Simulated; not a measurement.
# How long does CCSD(T) take for CH3AlClF?

CH3AlClF has 7 atoms, and is taken here as neutral and with spin multiplicity 1. A run at the CCSD(T)/def2-TZVPP level (188 basis functions) finished in 51 s, on 2 threads of an Arm Neoverse V2. Every run below took under a minute.

Neighbour distances include: Al–Cl 2.10 Å, Al–C 1.97 Å, C–F 1.40 Å, Al–H 1.57 Å. Single points, computed with an electronic-structure code. Settings: def2-TZVPP (188 functions). Hardware for each run: 2 threads of an Arm Neoverse V2.

| Method | Energy (hartree) | Correlation energy (hartree) | HOMO–LUMO gap (eV) | Wall time | Notes |
| --- | --- | --- | --- | --- | --- |
| PBE-D4 | −842.04087 | – | – | 2.1 s |  |
| r²SCAN-D4 | −842.39103 | – | – | 4.6 s |  |
| B3LYP-D4 | −842.56372 | – | – | 2.6 s |  |
| PBE0-D4 | −842.10629 | – | 6.68 | 2.9 s |  |
| ωB97M-V | −842.42887 | – | – | 8.0 s |  |
| CCSD(T) | −841.35129 | −0.74530 | – | 51 s | 12 frozen orbitals |

With matching settings and hardware, r²SCAN-D4 took about 2.2 times as long as PBE-D4, ωB97M-V about 3.9 times and CCSD(T) about 25 times.

The CCSD(T) run was launched with `dft run in.yaml --threads 2 --pin off --events-out ev --progress --plain --max-ram 4352MiB`.

Each time is the wall time of a single run on a host shared with other jobs, which makes it rough. The program was a development build of December 2026, and later builds may differ in speed. Unless noted, its times include a search for a lower state from other starts. The results hold for the settings shown, and need not be converged.
